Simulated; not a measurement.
# PH2SeS at 2 levels of theory: results, times and hardware

PH2SeS (SMILES [PH][Se]S) has 5 atoms, and is taken here as neutral and with spin multiplicity 2. A run at the r²SCAN-D4/def2-SVP level (78 basis functions) finished in 2.5 s, on 1 thread of an Intel Xeon 6975P-C (Granite Rapids). Every run below took under ten seconds.

Neighbour distances: Se–S 2.18 Å, P–Se 2.21 Å, S–H 1.34 Å, P–H 1.40 Å. Single points, run with an electronic-structure code. Settings: unrestricted. Hardware for each run: 1 thread of an Intel Xeon 6975P-C (Granite Rapids).

| Method | Basis | Energy (hartree) | Wall time | Notes |
| --- | --- | --- | --- | --- |
| r²SCAN-D4 | def2-SVP (78 functions) | −3141.70591 | 2.5 s | no search from other starts |
| HF | STO-3G (38 functions) | −3104.80743 | 0.48 s |  |

No ratio is drawn from the two times, since the runs differ in settings.

The r²SCAN-D4/def2-SVP run was launched with `dft run input.yaml --threads 1 --pin off --max-ram 2610MiB --events-out events.jsonl --progress --plain --runs-dir runs`.

Times are wall-clock times, each measured once on a shared host, where other jobs can slow it. The times of the program are those of a development build of December 2026. Unless noted, its times include a search for a lower state from other starts. The results hold for the settings shown, and need not be converged.
